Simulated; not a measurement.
# Ge64F: results and run times by method

The system is a supercell of composition Ge64F with a charge of −1 per cell. A run at the HSE06 level (65 atoms, 1×1×1 shifted k mesh) took 84 s, on one NVIDIA H100 GPU and 4 threads of an AMD EPYC 7R13 (Zen 3).

Cell: 65 atoms, edges of 11.351 Å, angles of 90°, 22.50 Å³ per atom. Single points with forces, populations and analysis of states, run with an electronic-structure code. Settings: a 1×1×1 shifted k mesh; no spin polarisation; symmetry off. Each run used one NVIDIA H100 GPU and 4 threads of an AMD EPYC 7R13 (Zen 3).

| Method | Basis | Gap (eV) | Largest force (eV/Å) | Wall time |
| --- | --- | --- | --- | --- |
| r²SCAN | PAW, 500 eV | 0.93 | 0.040 | 11 s |
| HSE06 | PAW, 420 eV | 1.32 | 0.032 | 84 s |

No cost ratio is given, since the runs differ in settings. At one k point in this cell, the results of HSE06 may be off.

The HSE06 run was launched with `dft run in.yaml --threads 4 --pin off --max-ram 42750MiB --runs-dir r --events-out ev --progress --plain --backend cuda --devices 0, --max-vram 37GiB`.

Times are wall-clock times, each measured once on a shared host, where other jobs can slow it. Other jobs may have used the GPU too. The times of the program are those of a development build of December 2026. Gaps lie between the cell's highest filled and lowest empty level on the k mesh. The results hold for the settings shown, and need not be converged.
